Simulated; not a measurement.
# Timings for Fe2S: LDA, RPA@PBE and more

Fe2S has 3 atoms, and is taken here as neutral and with spin multiplicity 1. A run at the RPA@PBE/def2-TZVP level (127 basis functions) needed 13 s, on 4 threads of an AMD EPYC 7B13 (Zen 3), building on an earlier run. Every run below took under a minute.

Neighbour distances: Fe–Fe 2.23 Å, Fe–S 2.10 Å. Single points, computed with an electronic-structure code. Each run used 4 threads of an AMD EPYC 7B13 (Zen 3).

| Method | Basis | Energy (hartree) | Correlation energy (hartree) | HOMO–LUMO gap (eV) | Wall time | Notes |
| --- | --- | --- | --- | --- | --- | --- |
| LDA | def2-TZVP (127 functions) | −2919.34501 | – | – | 1.2 s | no search from other starts; started from an earlier run |
| revPBE-D4 | def2-TZVP (127 functions) | −2925.32388 | – | 0.03 | 1.8 s | no search from other starts; started from an earlier run |
| r²SCAN-D4 | def2-TZVP (127 functions) | −2925.45029 | – | 0.35 | 7.0 s | no search from other starts; started from an earlier run |
| HF | STO-3G (45 functions) | −2890.46428 | – | 6.42 | 1.0 s | no search from other starts |
| LC-ωPBE | def2-TZVP (127 functions) | −2924.93031 | – | 7.93 | 4.5 s | no search from other starts; started from an earlier run |
| PBE0-D4 | def2-TZVP (127 functions) | −2924.86059 | – | 3.34 | 14 s | started from an earlier run |
| ωB97X-V | def2-TZVP (127 functions) | −2925.08389 | – | 7.77 | 16 s | no search from other starts; started from an earlier run |
| B2PLYP | def2-TZVP (127 functions) | −2924.91657 | – | – | 9.5 s | 15 frozen orbitals; no search from other starts; started from an earlier run |
| MP2 | def2-TZVP (127 functions) | −2923.17155 | −1.12272 | – | 19 s | 15 frozen orbitals; no search from other starts; started from an earlier run |
| RPA@PBE | def2-TZVP (127 functions) | −2923.82878 | −2.43390 | – | 13 s | 15 frozen orbitals; no search from other starts; started from an earlier run |

No ratio to LDA/def2-TZVP is drawn for the higher levels, because of different settings or a start from an earlier run.

The RPA@PBE/def2-TZVP run was launched with `dft run in.yaml --threads 4 --pin off --events-out ev --progress --plain --max-ram 3916MiB`.

Times are wall-clock times, each measured once on a host shared with other jobs, which makes it rough. The times of the program are those of a development build of December 2026. Unless noted, its times include a search for a lower state from other starts. The results hold for the settings shown, and need not be converged.
